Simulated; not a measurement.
# C15H12 at 2 levels of theory: results, times and hardware

C15H12 has 27 atoms, and is taken here with a charge of +1 and with spin multiplicity 2. A run at the PBE0-D4/def2-SVP level (270 basis functions) needed 54 s, on 4 threads of an Intel Xeon at 2.5 GHz. Every run below took under a minute.

Neighbour distances: C–C 1.38 to 1.51 Å, C–H 1.10 to 1.11 Å. Single points, computed with an electronic-structure code. Settings: def2-SVP (270 functions); unrestricted; no search from other starts. Each run used 4 threads of an Intel Xeon at 2.5 GHz.

| Method | Energy (hartree) | Wall time | Notes |
| --- | --- | --- | --- |
| PBE-D4 | −577.46985 | 24 s | started from an earlier run |
| PBE0-D4 | −577.52075 | 54 s |  |

No ratio is drawn from the two times, since the runs differ in settings.

The PBE0-D4 run was launched with `dft run in.yaml --threads 4 --pin off --events-out ev --progress --plain --max-ram 6963MiB`.

Times are wall-clock times, each measured once on a host shared with other jobs, which makes it rough. The times of the program are those of a development build of December 2026. Results belong to these settings; their convergence is not shown here.
